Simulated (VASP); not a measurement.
# The cost of calculations on TcPt

The system is a crystal of composition TcPt. A run at the r²SCAN level (2 atoms, 12×12×7 k mesh) needed 2.4 min in VASP, with 1 MPI rank on an Intel Xeon Platinum 8481C (Sapphire Rapids). Every run below took under five minutes.

Cell: 2 atoms, space group P-6m2, edges of 2.783, 2.783 and 4.486 Å, angles of 90°, 90° and 120°, 15.04 Å³ per atom. Single points with forces and stress, computed with VASP 6.6.1. Settings: no spin polarisation.

| Method | Basis | k mesh | Gap (eV) | Pressure (GPa) | Wall time | Hardware | Notes |
| --- | --- | --- | --- | --- | --- | --- | --- |
| LDA | PAW (Pt, Tc_pv), 500 eV | 9×9×5 | none | −17.0 | 7.7 s | 1 MPI rank, Intel Xeon 6975P-C (Granite Rapids) | also fields on a grid |
| PBEsol | PAW (Pt, Tc_pv), 500 eV | 14×14×8 | none | −13.0 | 62 s | 1 MPI rank, Intel Xeon Platinum 8481C (Sapphire Rapids) |  |
| r²SCAN | PAW (Pt, Tc_pv), 520 eV | 12×12×7 | none | −7.9 | 2.4 min | 1 MPI rank, Intel Xeon Platinum 8481C (Sapphire Rapids) |  |

No ratio to LDA is drawn for r²SCAN, since the runs differ in hardware and settings. The time of r²SCAN includes a first step with PBE, which took 24 s. A busy host probably lengthened the run of LDA.

Each step of the r²SCAN run was launched with `mpirun -np 1 vasp_std > vasp.out`.

Each time is the wall time of a single run on a shared host, where other jobs can slow it. The results hold for the settings shown, and need not be converged.
